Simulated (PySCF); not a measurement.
# How long does PBE0 take for C4H12GeSi?

C4H12GeSi (SMILES [SiH3][CH2][GeH2][CH]1CC1) has 18 atoms, and is taken here as neutral and with spin multiplicity 1. An NMR calculation at the PBE0/pcSseg-1 level (193 basis functions) finished in 43 s in PySCF, on 1 thread of an Arm Neoverse V2.

Neighbour distances include: Ge–C 1.94 to 1.96 Å, Si–C 1.88 Å, C–C 1.49 to 1.51 Å, Ge–H 1.54 to 1.55 Å. NMR calculations, computed with PySCF 2.14.0 (with in-house routines). Settings: pcSseg-1 (193 functions); density fitting. Each run used 1 thread of an Arm Neoverse V2.
- KT2: 37 s; mean C shielding 183.7 ppm, mean H shielding 29.30 ppm, HOMO–LUMO gap 6.59 eV
- PBE0 (also field gradients and fields on a grid): 43 s; mean C shielding 186.0 ppm, mean H shielding 29.46 ppm, HOMO–LUMO gap 8.76 eV

No ratio is drawn from the two times, since the runs differ in settings.

Times are wall-clock times, each measured once on a shared host, where other jobs can slow it. The results hold for the settings shown, and need not be converged.
